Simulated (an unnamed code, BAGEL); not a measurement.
# Timings for C2H4OS: HF and PBE-QIDH

C2H4OS has 8 atoms, and is taken here with a charge of −1 and with spin multiplicity 2. A run at the PBE-QIDH/6-31G* level (68 basis functions) finished in 1.6 s in the unnamed code, on 2 threads of an Arm Neoverse V1.

Neighbour distances: C–S 1.75 to 1.79 Å, C–O 1.20 Å, C–H 1.09 to 1.11 Å. Single point, computed with the unnamed code. Settings: 6-31G* (68 functions); unrestricted; no search from other starts. PBE-QIDH (8 frozen orbitals) took 1.6 s on 2 threads of an Arm Neoverse V1. Result: energy −551.44158 hartree.

Neighbour distances: C–S 1.75 to 1.79 Å, C–O 1.20 Å, C–H 1.09 to 1.11 Å. Single point, computed with BAGEL 1.2.2. Settings: 6-311+G** (120 functions); restricted open-shell; density fitting with qzvpp-jkfit. HF took 5.4 s on 1 thread of an Intel Xeon Platinum 8259CL (Cascade Lake). Result: energy −550.42398 hartree.

The PBE-QIDH/6-31G* run was launched with `dft run in.yaml --threads 2 --pin off --events-out ev --progress --plain --max-ram 4352MiB`.

Times are wall-clock times, each measured once on a host shared with other jobs, which makes it rough. The times of the unnamed code are those of a development build of December 2026. The results hold for the settings shown, and need not be converged.
